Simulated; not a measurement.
# InGaH3O2 at 2 levels of theory: results, times and hardware

InGaH3O2 (SMILES [OH][Ga]([OH])[InH]) has 7 atoms, and is taken here as neutral and with spin multiplicity 2. A run at the r²SCAN-D4/def2-SVP level (101 basis functions) finished in 5.7 s, on 2 threads of an Arm Neoverse V2. Every run below took under a minute.

Neighbour distances: In–Ga 3.10 Å, Ga–O 1.80 to 1.81 Å, In–H 2.11 Å, O–H 0.95 to 0.96 Å. Single points, run with an electronic-structure code. Settings: unrestricted. Each run used 2 threads of an Arm Neoverse V2.

| Method | Basis | Energy (hartree) | Wall time | Notes |
| --- | --- | --- | --- | --- |
| r²SCAN-D4 | def2-SVP (101 functions) | −2266.86373 | 5.7 s | no search from other starts; core potential |
| HF | STO-3G (58 functions) | −7733.14740 | 32 s |  |

No ratio is drawn from the two times, since the runs differ in settings. ⟨S²⟩ of the unrestricted determinant reaches 1.83, against 0.75 for a pure spin state.

The r²SCAN-D4/def2-SVP run was launched with `dft run input.yaml --threads 2 --pin off --max-ram 4350MiB --events-out events.jsonl --progress --plain --runs-dir runs`.

Times are wall-clock times, each measured once on a host shared with other jobs, which makes it rough. The program was a development build of December 2026, and later builds may differ in speed. Unless noted, its times include a search for a lower state from other starts. Results belong to these settings; their convergence is not shown here.
